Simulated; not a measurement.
# CH3OS: results and run times by method

CH3OS has 6 atoms, and is taken here as neutral and with spin multiplicity 2. A run at the CCSD(T)/def2-TZVPP level (146 basis functions) finished in 51 s, on 2 threads of an Arm Neoverse V2. Every run below took under a minute.

Neighbour distances: C–O 1.19 Å, S–H 1.35 Å, C–H 1.11 to 1.14 Å. No bond of normal length joins CH2O and HS, which come within 2.04 Å. Single points, run with an electronic-structure code. Settings: unrestricted. Each one ran with 2 threads of an Arm Neoverse V2.

| Method | Basis | Energy (hartree) | Correlation energy (hartree) | Wall time | Notes |
| --- | --- | --- | --- | --- | --- |
| LDA | def2-TZVPP (146 functions) | −511.01451 | – | 1.9 s |  |
| PBE-D4 | def2-TZVPP (146 functions) | −513.01077 | – | 3.2 s |  |
| B97M-V | def2-TZVPP (146 functions) | −513.17948 | – | 11 s |  |
| r²SCAN-D4 | def2-TZVPP (146 functions) | −513.21846 | – | 7.5 s |  |
| HF | STO-3G (22 functions) | −506.05667 | – | 0.25 s |  |
| B3LYP-D4 | def2-TZVPP (146 functions) | −513.33566 | – | 3.8 s |  |
| PBE0-D4 | def2-TZVPP (146 functions) | −513.03702 | – | 6.0 s |  |
| ωB97M-V | def2-TZVPP (146 functions) | −513.23411 | – | 19 s |  |
| PBE-QIDH | def2-TZVPP (146 functions) | −512.92582 | – | 6.5 s | 7 frozen orbitals |
| MP2 | def2-QZVPP (274 functions) | −512.61652 | −0.59657 | 32 s | 7 frozen orbitals |
| RPA@PBE | def2-TZVPP (146 functions) | −512.88814 | −0.94234 | 5.5 s | 7 frozen orbitals |
| CCSD(T) | def2-TZVPP (146 functions) | −512.61559 | −0.61239 | 51 s | 7 frozen orbitals |

No ratio to PBE-D4/def2-TZVPP is drawn for the higher levels, because of different settings or searches for a lower state. ⟨S²⟩ of the unrestricted determinant reaches 0.95, against 0.75 for a pure spin state.

The CCSD(T)/def2-TZVPP run was launched with `dft run in.yaml --threads 2 --pin off --events-out ev --progress --plain --max-ram 4352MiB`.

Each time is the wall time of a single run on a host shared with other jobs, which makes it rough. The program was a development build of December 2026, and later builds may differ in speed. Unless noted, its times include a search for a lower state from other starts. The results hold for the settings shown, and need not be converged.
